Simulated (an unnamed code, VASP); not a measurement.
The cost of calculations on CaPtCl6

The system is a crystal of composition CaPtCl6. A run at the r²SCAN+rVV10 level (8 atoms, 6×4×4 k mesh) finished in 23 min in VASP, with 1 MPI rank on an Intel Xeon.

Starting cell: 8 atoms, space group Amm2, edges of 5.296, 6.774 and 6.774 Å, angles of 63.3°, 90° and 90°, 27.13 Å³ per atom. Relaxation of cell and atoms, run with the unnamed code. Settings: plane waves to 420 eV with PAW; a 4×4×4 k mesh; no spin polarisation; PBEsol. Result: relaxed volume 29.92 Å³/atom, no gap.

Another cell: 8 atoms, space group Amm2, edges of 3.623, 10.306 and 10.306 Å, angles of 33.7°, 90° and 90°, 26.70 Å³ per atom. Single point with forces, stress and fields on a grid, run with VASP 6.6.1. Settings: plane waves to 550 eV with PAW (Ca_sv, Cl, Pt); a 6×4×4 k mesh; no spin polarisation. r²SCAN+rVV10 took 23 min with 1 MPI rank on an Intel Xeon. Result: no gap, pressure 0.0 GPa, largest force 0.083 eV/Å.

The time of r²SCAN+rVV10 includes a first step with PBE, which took 6.4 min.

Each step of the r²SCAN+rVV10 run was launched with:
    mpirun -np 1 vasp_std > vasp.out

Each time is the wall time of a single run on a shared host, where other jobs can slow it. Results belong to these settings; their convergence is not shown here.
